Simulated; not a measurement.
# Timings for C2HNaP2: HF and r²SCAN

C2HNaP2 has 6 atoms, and is taken here as neutral and with spin multiplicity 1. A run at the r²SCAN-D4/def2-SVP level (84 basis functions) took 5.4 s, on 1 thread of an Intel Xeon at 2.5 GHz (Skylake/Cascade Lake). Every run below took under ten seconds.

Neighbour distances include: Na–P 2.67 Å, C–P 1.69 to 1.76 Å, Na–C 2.26 to 2.50 Å, C–C 1.41 Å. Single points, computed with an electronic-structure code. Each one ran with 1 thread of an Intel Xeon at 2.5 GHz (Skylake/Cascade Lake).

| Method | Basis | Energy (hartree) | Wall time | Notes |
| --- | --- | --- | --- | --- |
| r²SCAN-D4 | def2-SVP (84 functions) | −921.27596 | 5.4 s | no search from other starts |
| HF | STO-3G (38 functions) | −908.92181 | 0.72 s |  |

No ratio is drawn from the two times, since the runs differ in settings.

The r²SCAN-D4/def2-SVP run was launched with `dft run input.yaml --threads 1 --pin off --max-ram 2610MiB --events-out events.jsonl --progress --plain --runs-dir runs`.

Times are wall-clock times, each measured once on a shared host, where other jobs can slow it. The times of the program are those of a development build of December 2026. Unless noted, its times include a search for a lower state from other starts. The results hold for the settings shown, and need not be converged.
